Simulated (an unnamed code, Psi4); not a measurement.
# Timings for SiHOF2: PBE, CCSD(T) and more

SiHOF2 has 5 atoms, and is taken here as neutral and with spin multiplicity 2. A run at the CCSD(T)/def2-SVP level (65 basis functions) took 11 s in the unnamed code, on 1 thread of an Intel Xeon Platinum 8259CL (Cascade Lake).

Neighbour distances: Si–F 1.61 to 1.62 Å, Si–O 1.65 Å, O–H 0.96 Å. Single points, run with the unnamed code. Settings: def2-SVP (65 functions); unrestricted. Each run used 1 thread of an Intel Xeon Platinum 8259CL (Cascade Lake).

| Method | Energy (hartree) | Correlation energy (hartree) | Wall time | Notes |
| --- | --- | --- | --- | --- |
| PBE | −564.38707 | – | 2.4 s |  |
| SVWN5 | −561.85358 | – | 1.0 s |  |
| r²SCAN | −564.66098 | – | 4.5 s |  |
| HF | −563.06383 | – | 0.99 s |  |
| B3LYP | −564.81746 | – | 3.3 s |  |
| PBE0-D4 | −564.41425 | – | 3.6 s |  |
| ωB97M-V | −564.71229 | – | 9.9 s |  |
| B2PLYP | −564.47051 | – | 4.2 s | 8 frozen orbitals |
| MP2 | −563.69493 | −0.63110 | 1.3 s | 8 frozen orbitals |
| RPA@PBE | −563.95426 | −0.93551 | 2.9 s | 8 frozen orbitals |
| CCSD(T) | −563.71673 | −0.65290 | 11 s | 8 frozen orbitals |

No ratio to PBE is drawn for the higher levels, because of different settings or searches for a lower state. MP2 gives 97 % of the correlation energy of CCSD(T).

Another geometry was used too. Neighbour distances: Si–F 1.58 to 1.59 Å, Si–O 1.63 Å, O–H 0.96 Å. Single points, computed with Psi4 1.11. Settings: unrestricted.

| Method | Basis | Energy (hartree) | Correlation energy (hartree) | Dipole (D) | Hardware | Notes |
| --- | --- | --- | --- | --- | --- | --- |
| revPBE | 6-311+G** (102 functions) | −565.05539 | – | 2.51 | 1 thread, Intel Xeon Platinum 8559C (Emerald Rapids) | also forces |
| TPSS | 6-311+G** (102 functions) | −565.24974 | – | 2.54 | 1 thread, Intel Xeon Platinum 8559C (Emerald Rapids) | also forces |
| PBE0 | 6-311+G** (102 functions) | −564.82065 | – | 2.68 | 1 thread, Intel Xeon 6975P-C (Granite Rapids) |  |
| DSD-PBEP86 | 6-311+G** (102 functions) | −564.50297 | – | – | 1 thread, Intel Xeon Platinum 8259CL (Cascade Lake) | 8 frozen orbitals; density fitting for correlation |
| MP2 | 6-31+G* (78 functions) | −563.98054 | −0.60041 | – | 1 thread, Intel Xeon Platinum 8259CL (Cascade Lake) | 8 frozen orbitals |
| MP3 | 6-311+G** (102 functions) | −564.15729 | −0.68169 | – | 1 thread, Intel Xeon Platinum 8259CL (Cascade Lake) | 8 frozen orbitals |

The CCSD(T)/def2-SVP run was launched with `dft run molecule.yaml --threads 1 --pin off --max-ram 3480MiB --events-out events.jsonl --progress --plain --runs-dir runs`.

Times are wall-clock times, each measured once on a host shared with other jobs, which makes it rough. The unnamed code was a development build of December 2026, and later builds may differ in speed. Unless noted, its times include a search for a lower state from other starts. Results belong to these settings; their convergence is not shown here.
